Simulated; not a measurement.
# How long does CCSD(T) take for C3MgO?

C3MgO (SMILES O=[C-]C#[C][Mg]) has 5 atoms, and is taken here with a charge of −1 and with spin multiplicity 2. A run at the CCSD(T)/def2-SVPD level (104 basis functions) needed 2.6 min, on 2 threads of an Intel Xeon at 2.5 GHz (Skylake/Cascade Lake). Every run below took under five minutes.

Neighbour distances: Mg–C 2.13 Å, C–O 1.20 Å, C–C 1.29 to 1.30 Å. Single points, run with an electronic-structure code. Settings: unrestricted. Each run used 2 threads of an Intel Xeon at 2.5 GHz (Skylake/Cascade Lake).
- PBE0 (def2-TZVPD, 186 functions; also forces): 57 s; energy −389.28176 hartree
- CCSD(T) (def2-SVPD, 104 functions; 5 frozen orbitals): 2.6 min; energy −388.40824 hartree, correlation energy −0.63637 hartree

No ratio is drawn from the two times, since the runs differ in settings. ⟨S²⟩ of the unrestricted determinant reaches 1.44, against 0.75 for a pure spin state. The T1 diagnostic reaches 0.058, so coupled cluster is less dependable here than usual.

Another geometry was used too. Neighbour distances: Mg–C 2.08 Å, C–O 1.24 Å, C–C 1.26 to 1.32 Å. Single point, run with an electronic-structure code. Settings: def2-SVPD (104 functions); unrestricted; no search from other starts. r²SCAN-D4 took 8.4 s on 2 threads of an Intel Xeon at 2.5 GHz (Skylake/Cascade Lake). Result: energy −389.19194 hartree.

⟨S²⟩ of the unrestricted determinant reaches 0.96, against 0.75 for a pure spin state.

The CCSD(T)/def2-SVPD run was launched with `dft run input.yaml --threads 2 --pin off --max-ram 4350MiB --events-out events.jsonl --progress --plain --runs-dir runs`.

Times are wall-clock times, each measured once on a shared host, where other jobs can slow it. The program was a development build of December 2026, and later builds may differ in speed. Unless noted, its times include a search for a lower state from other starts. Results belong to these settings; their convergence is not shown here.
